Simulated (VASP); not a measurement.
# Timings for RuPb2: RPBE and r²SCAN

The system is a crystal of composition RuPb2. A run at the r²SCAN level (6 atoms, 4×4×9 k mesh) needed 9.5 min in VASP, with 1 MPI rank on an AMD EPYC (Zen 5). Every run below took under ten minutes.

Cell: 6 atoms, space group Pnnm, edges of 6.098, 6.864 and 3.296 Å, angles of 90°, 22.99 Å³ per atom. Single points with forces and stress, computed with VASP 6.6.1. Settings: no spin polarisation.
- RPBE (plane waves to 520 eV with PAW (Pb_d, Ru_pv); 3×3×6 mesh): 97 s with 1 MPI rank on an AMD EPYC 9R45 (Zen 5); no gap, pressure 10.0 GPa, largest force 0.810 eV/Å
- r²SCAN (plane waves to 550 eV with PAW (Pb_d, Ru_pv); 4×4×9 mesh): 9.5 min with 1 MPI rank on an AMD EPYC (Zen 5); no gap, pressure 5.2 GPa, largest force 0.895 eV/Å

No cost ratio is given, since the runs differ in hardware and settings. The forces show that the atoms are well away from equilibrium. The time of r²SCAN includes a first step with PBE, which took 3.1 min.

Each step of the r²SCAN run was launched with `mpirun -np 1 vasp_std > vasp.out`.

Times are wall-clock times, each measured once on a shared host, where other jobs can slow it. The results hold for the settings shown, and need not be converged.
